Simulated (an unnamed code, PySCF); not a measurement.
# Timings for C2H12AlNSi2: r²SCAN and more

C2H12AlNSi2 (SMILES C[SiH2][N]([AlH2])C[SiH3]) has 18 atoms, and is taken here as neutral and with spin multiplicity 1.

Neighbour distances include: Si–N 1.73 Å, Si–C 1.90 Å, Al–N 1.82 Å, C–N 1.47 Å. Single points, run with the unnamed code. Each one ran with 4 threads of an Arm Neoverse V1.
- r²SCAN-D4 (def2-SVP, 156 functions; no search from other starts): 2.5 s; energy −959.08760 hartree
- HF (STO-3G, 54 functions): 0.22 s; energy −945.80910 hartree

No cost ratio is given, since the runs differ in settings.

Another geometry was used too. Neighbour distances include: Si–N 1.74 Å, Si–C 1.90 Å, Al–N 1.81 Å, C–N 1.47 Å. NMR calculation with field gradients, run with PySCF 2.14.0 (with in-house routines). Settings: pcSseg-1 (183 functions); density fitting; PBE0. Result: mean C shielding 173.0 ppm, mean H shielding 28.42 ppm, HOMO–LUMO gap 5.46 eV.

The r²SCAN-D4/def2-SVP run was launched with `dft run input.yaml --threads 4 --pin off --max-ram 7830MiB --events-out events.jsonl --progress --plain --runs-dir runs`.

Times are wall-clock times, each measured once on a shared host, where other jobs can slow it. The unnamed code was a development build of December 2026, and later builds may differ in speed. Unless noted, its times include a search for a lower state from other starts. The results hold for the settings shown, and need not be converged.
